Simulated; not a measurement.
# What LDA and r²SCAN cost for Sn3Ge29

The system is a periodic cell of composition Sn3Ge29. A relaxation of the atoms and part of the cell at the r²SCAN level (64 atoms, 3×3×3 k mesh) needed 70 min, on 16 threads of an Arm Neoverse V1.

Starting cell: 64 atoms, space group P1, edges of 11.457, 11.457 and 11.544 Å, angles of 90°, 23.68 Å³ per atom. Relaxation of the atoms and part of the cell, computed with an electronic-structure code. Further output: fields on a grid. Settings: plane waves to 500 eV with PAW; a 3×3×3 k mesh; no spin polarisation. r²SCAN took 70 min on 16 threads of an Arm Neoverse V1. Result: relaxed volume 23.75 Å³/atom, gap 0.02 eV.

Starting cell: 64 atoms, space group P1, edges of 11.402 Å, angles of 90°, 23.16 Å³ per atom. Relaxation of cell and atoms, run with an electronic-structure code. Further output: fields on a grid. Settings: plane waves to 420 eV with PAW; a 2×2×2 k mesh; no spin polarisation. LDA took 35 min on 8 threads of an AMD EPYC (Zen 3). Result: relaxed volume 23.26 Å³/atom, no gap.

The r²SCAN run was launched with `dft run input.yaml --threads 16 --pin off --max-ram 24576MiB --backend cpu --events-out ev --progress --plain --runs-dir out`.

Times are wall-clock times, each measured once on a host shared with other jobs, which makes it rough. The program was a development build of December 2026, and later builds may differ in speed. Gaps are read on the k mesh, which can miss the band edges. The results hold for the settings shown, and need not be converged.
